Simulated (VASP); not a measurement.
# How long does r²SCAN take for Ca2ScTiO6?

The system is a supercell of composition Ca2ScTiO6 with a charge of −1 per cell. A run at the r²SCAN level (10 atoms, 2×2×2 shifted k mesh) needed 87 s in VASP, with 1 MPI rank on an Intel Xeon Platinum 8488C (Sapphire Rapids). Every run below took under five minutes.

Cell: 10 atoms, edges of 7.683, 3.841 and 3.841 Å, angles of 90°, 11.34 Å³ per atom. Single points with forces and stress, computed with VASP 6.6.1. Settings: a 2×2×2 shifted k mesh; no spin polarisation.

| Method | Basis | Largest force (eV/Å) | Wall time | Hardware | Notes |
| --- | --- | --- | --- | --- | --- |
| PBEsol | PAW (Ca_sv, O, Sc_sv, Ti_sv), 520 eV | 4.592 | 32 s | 1 MPI rank, Intel Xeon Platinum 8375C (Ice Lake) | also fields on a grid |
| r²SCAN | PAW (Ca_sv, O, Sc_sv, Ti_sv), 580 eV | 4.952 | 87 s | 1 MPI rank, Intel Xeon Platinum 8488C (Sapphire Rapids) |  |

No cost ratio is given, since the runs differ in hardware and settings. The forces show that the atoms are well away from equilibrium. The time of r²SCAN includes a first step with PBE, which took 26 s.

Each step of the r²SCAN run was launched with `mpirun -np 1 vasp_std > vasp.out`.

Each time is the wall time of a single run on a shared host, where other jobs can slow it. The 2×2×2 mesh is coarse, and a denser one would cost more. Results belong to these settings; their convergence is not shown here.
